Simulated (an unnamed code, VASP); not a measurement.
# Sr2SeO at 6 levels of theory: results, times and hardware

The system is a crystal of composition Sr2SeO. A run at the G₀W₀@PBE level (4 atoms, 4×4×2 k mesh) needed 19 min in VASP, with 1 MPI rank on an Intel Xeon.

Cell: 4 atoms, space group P4/mmm, edges of 4.132, 4.132 and 5.851 Å, angles of 90°, 24.97 Å³ per atom. Single points, computed with VASP 6.6.1. Settings: no spin polarisation.

| Method | Basis | k mesh | Gap (eV) | Pressure (GPa) | Wall time | Hardware | Notes |
| --- | --- | --- | --- | --- | --- | --- | --- |
| PBE | PAW (O, Se, Sr_sv), 520 eV | 6×6×4 | 1.97 | 1.0 | 47 s | 1 MPI rank, Intel Xeon Platinum 8488C (Sapphire Rapids) | also forces and stress |
| r²SCAN | PAW (O, Se, Sr_sv), 520 eV | 6×6×4 | 2.39 | 0.2 | 2.1 min | 1 MPI rank, Intel Xeon Platinum 8488C (Sapphire Rapids) | also forces and stress |
| HSE06 | PAW (O, Se, Sr_sv), 520 eV | 4×4×4 | 3.10 | 0.0 | 60 min | 1 MPI rank, AMD EPYC (Zen 5) | also forces, stress and fields on a grid |
| G₀W₀@PBE | PAW (O_GW, Se_GW, Sr_sv_GW), 500 eV | 4×4×2 | 2.93 | – | 19 min | 1 MPI rank, Intel Xeon | 314 bands; screening to 120 eV; PRECFOCK = Fast |
| G₀W₀@PBEsol | PAW (O_GW, Se_GW, Sr_sv_GW), 500 eV | 4×4×2 | 3.00 | – | 14 min | 1 MPI rank, Intel Xeon | 148 bands; screening to 100 eV; PRECFOCK = Fast |
| G₀W₀@r²SCAN | PAW (O_GW, Se_GW, Sr_sv_GW), 500 eV | 4×4×2 | 3.13 | – | 20 min | 1 MPI rank, AMD EPYC (Zen 5) | 148 bands; screening to 150 eV; PRECFOCK = Fast |

With matching settings and hardware, r²SCAN took about 2.7 times as long as PBE. No ratio to PBE is drawn for the other higher levels, since the runs differ in hardware and settings. The gap is 0.42 eV wider with r²SCAN than with PBE. The 2.93 eV of G₀W₀@PBE is a quasiparticle gap; its starting point has 1.99 eV. The times of r²SCAN and HSE06 include a first step with PBE, which took 38 s and 29 s. Of the 20 min for G₀W₀@r²SCAN, the GW step itself took 9.9 min.

The cell is the same as above. Single points with forces and stress, run with the unnamed code. Settings: no spin polarisation.

| Method | Basis | k mesh | Gap (eV) | Pressure (GPa) |
| --- | --- | --- | --- | --- |
| PBE | PAW, 420 eV | 4×4×4 | 1.99 | 0.8 |
| r²SCAN | PAW, 500 eV | 6×6×4 | 2.42 | 0.0 |
| HSE06 | PAW, 420 eV | 4×4×2 | 3.11 | 0.1 |

No ratio to PBE is drawn for r²SCAN or HSE06, since the runs differ in hardware or settings.

Starting cell: 4 atoms, space group P4/mmm, edges of 4.151, 4.151 and 5.880 Å, angles of 90°, 25.32 Å³ per atom. Relaxation of cell and atoms, run with VASP 6.6.1. Settings: plane waves to 600 eV with PAW (O, Se, Sr_sv); a 6×6×4 k mesh; no spin polarisation. r²SCAN took 4.3 min with 1 MPI rank on an Intel Xeon 6975P-C (Granite Rapids). Result: relaxed volume 25.03 Å³/atom, gap 2.39 eV.

The time of r²SCAN includes a first step with PBE, which took 27 s.

Each step of the G₀W₀@PBE run was launched with `mpirun -np 1 vasp_std > vasp.out`.

Each time is the wall time of a single run on a shared host, where other jobs can slow it. The unnamed code was a development build of December 2026. Gaps are read on the k mesh, which can miss the band edges. Results belong to these settings; their convergence is not shown here.
